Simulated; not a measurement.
# Timings for Mg3VO4: PBE and r²SCAN

The system is a crystal of composition Mg3VO4. A run at the r²SCAN level (8 atoms, 8×8×8 k mesh) finished in 36 s, on 1 thread of an Intel Xeon Platinum 8488C (Sapphire Rapids). Every run below took under a minute.

Cell: 8 atoms, space group Pm-3m, edges of 4.309 Å, angles of 90°, 10.00 Å³ per atom. Single point with forces, stress, populations and fields on a grid, computed with an electronic-structure code. Settings: plane waves to 420 eV with PAW; an 8×8×8 k mesh; spin-polarised. PBE took 14 s on 1 thread of an Intel Xeon Platinum 8488C (Sapphire Rapids). Result: no gap, pressure −2.5 GPa, net moment 3.00 μB.

Another cell: 8 atoms, space group Pm-3m, edges of 4.391 Å, angles of 90°, 10.59 Å³ per atom. Single point with forces, stress and populations, computed with an electronic-structure code. Settings: plane waves to 500 eV with PAW; an 8×8×8 k mesh; spin-polarised. r²SCAN took 36 s on 1 thread of an Intel Xeon Platinum 8488C (Sapphire Rapids). Result: gap 0.53 eV, pressure −14.2 GPa, net moment 3.00 μB.

The r²SCAN run was launched with `dft run input.yaml --threads 1 --pin off --max-ram 2560MiB --backend cpu --events-out ev --progress --plain --runs-dir out`.

Times are wall-clock times, each measured once on a shared host, where other jobs can slow it. The times of the program are those of a development build of December 2026. With spin, its times can include a search for a lower state. Gaps are read on the k mesh, which can miss the band edges. Some runs may not have reached the lowest state. Results belong to these settings; their convergence is not shown here.
